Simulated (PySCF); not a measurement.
# Timings for C3H7GeN: PBE, B3LYP and more

C3H7GeN (SMILES C#[C][GeH]([CH3])[NH2]) has 12 atoms, and is taken here as neutral and with spin multiplicity 1. An NMR calculation at the B3LYP/pcSseg-1 level (144 basis functions) finished in 14 s in PySCF, on 1 thread of an Arm Neoverse V1. Every run below took under a minute.

Neighbour distances include: Ge–N 1.84 Å, Ge–C 1.92 to 1.94 Å, C–C 1.22 Å, Ge–H 1.54 Å. NMR calculations, run with PySCF 2.14.0 (with in-house routines). Settings: pcSseg-1 (144 functions); density fitting. Hardware for each run: 1 thread of an Arm Neoverse V1.
- BP86: 20 s; mean C shielding 117.7 ppm, mean H shielding 30.09 ppm, HOMO–LUMO gap 5.23 eV
- PBE: 20 s; mean C shielding 118.1 ppm, mean H shielding 30.05 ppm, HOMO–LUMO gap 5.20 eV
- B3LYP: 14 s; mean C shielding 116.6 ppm, mean H shielding 30.26 ppm, HOMO–LUMO gap 7.09 eV
- LC-ωPBE: 24 s; mean C shielding 122.3 ppm, mean H shielding 30.25 ppm, HOMO–LUMO gap 12.71 eV
- PBE0: 13 s; mean C shielding 120.9 ppm, mean H shielding 30.14 ppm, HOMO–LUMO gap 7.58 eV

On like hardware and at like settings, PBE0 took about 0.67 times as long as PBE. A ratio under one can come from fewer iterations or a quieter host. No ratio to PBE is drawn for B3LYP or LC-ωPBE, because of possibly different loads on the hosts.

Times are wall-clock times, each measured once on a host shared with other jobs, which makes it rough. The results hold for the settings shown, and need not be converged.
